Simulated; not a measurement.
How long does CCSD(T) take for Si3H2O?

Si3H2O (SMILES O1[Si]2=[SiH][SiH]12) has 6 atoms, and is taken here as neutral and with spin multiplicity 1. A run at the CCSD(T)/def2-TZVP level (154 basis functions) took 15 s, on 1 thread of an Intel Xeon 6975P-C (Granite Rapids).

Neighbour distances: Si–Si 2.21 to 2.50 Å, Si–O 1.69 to 1.73 Å, Si–H 1.50 to 1.51 Å. Single points, computed with an electronic-structure code. Each one ran with 1 thread of an Intel Xeon 6975P-C (Granite Rapids).

Method   Basis                       Energy (hartree)  Correlation energy (hartree)  HOMO–LUMO gap (eV)  Dipole (D)  Wall time  Notes
PBE0     def2-TZVPD (187 functions)  −944.50087        –                             3.83                1.22        6.3 s      also forces
CCSD(T)  def2-TZVP (154 functions)   −943.46330        −0.62156                      –                   –           15 s       16 frozen orbitals

No cost ratio is given, since the runs differ in settings.

Another geometry was used too. Neighbour distances: Si–Si 2.29 to 2.74 Å, Si–O 1.64 to 1.71 Å, Si–H 1.47 to 1.52 Å. Single point, computed with an electronic-structure code. Settings: def2-SVP (78 functions); no search from other starts. r²SCAN-D4 took 1.2 s on 1 thread of an Intel Xeon 6975P-C (Granite Rapids). Result: energy −944.40272 hartree, HOMO–LUMO gap 1.62 eV.

The CCSD(T)/def2-TZVP run was launched with:
    dft run input.yaml --threads 1 --pin off --max-ram 2610MiB --events-out events.jsonl --progress --plain --runs-dir runs

Each time is the wall time of a single run on a host shared with other jobs, which makes it rough. The times of the program are those of a development build of December 2026. Unless noted, its times include a search for a lower state from other starts. Results belong to these settings; their convergence is not shown here.
